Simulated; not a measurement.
The cost of calculations on MgAlNH3OF

MgAlNH3OF (SMILES [NH3+][Mg-]1[O][Al]1[F]) has 8 atoms, and is taken here as neutral and with spin multiplicity 1. A run at the r²SCAN-D4/def2-SVP level (93 basis functions) took 5.1 s, on 1 thread of an Intel Xeon at 2.5 GHz (Skylake/Cascade Lake). Every run below took under ten seconds.

Neighbour distances include: Mg–Al 2.53 Å, Al–F 1.68 Å, Al–O 1.64 Å, Mg–O 1.75 Å. Single points, computed with an electronic-structure code. Each run used 1 thread of an Intel Xeon at 2.5 GHz (Skylake/Cascade Lake).

Method     Basis                    Energy (hartree)  Wall time  Notes
r²SCAN-D4  def2-SVP (93 functions)  −673.76777        5.1 s      no search from other starts
HF         STO-3G (36 functions)    −663.33407        0.55 s

No cost ratio is given, since the runs differ in settings.

The r²SCAN-D4/def2-SVP run was launched with:
    dft run input.yaml --threads 1 --pin off --max-ram 2610MiB --events-out events.jsonl --progress --plain --runs-dir runs

Each time is the wall time of a single run on a shared host, where other jobs can slow it. The program was a development build of December 2026, and later builds may differ in speed. Unless noted, its times include a search for a lower state from other starts. The results hold for the settings shown, and need not be converged.
